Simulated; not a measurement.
# CHBFK: results and run times by method

CHBFK (SMILES F[B]1[CH+][K-]1) has 5 atoms, and is taken here as neutral and with spin multiplicity 3, which need not be its ground state. A run at the PBE0/def2-TZVPD level (159 basis functions) finished in 11 s, on 2 threads of an Arm Neoverse V2. Every run below took under a minute.

Neighbour distances include: K–C 2.61 Å, K–B 3.21 Å, B–F 1.33 Å, B–C 1.33 Å. Single point, computed with an electronic-structure code. Settings: def2-TZVPD (159 functions); unrestricted. PBE0 took 11 s on 2 threads of an Arm Neoverse V2. Result: energy −762.93549 hartree.

Another geometry was used too. Neighbour distances include: K–C 2.66 Å, K–B 3.15 Å, B–F 1.34 Å, B–C 1.34 Å. Single point, computed with an electronic-structure code. Settings: def2-SVP (71 functions); unrestricted; no search from other starts. r²SCAN-D4 took 2.5 s on 2 threads of an Arm Neoverse V2. Result: energy −762.89638 hartree.

The PBE0/def2-TZVPD run was launched with `dft run input.yaml --threads 2 --pin off --max-ram 4350MiB --events-out events.jsonl --progress --plain --runs-dir runs`.

Each time is the wall time of a single run on a host shared with other jobs, which makes it rough. The program was a development build of December 2026, and later builds may differ in speed. Unless noted, its times include a search for a lower state from other starts. Results belong to these settings; their convergence is not shown here.
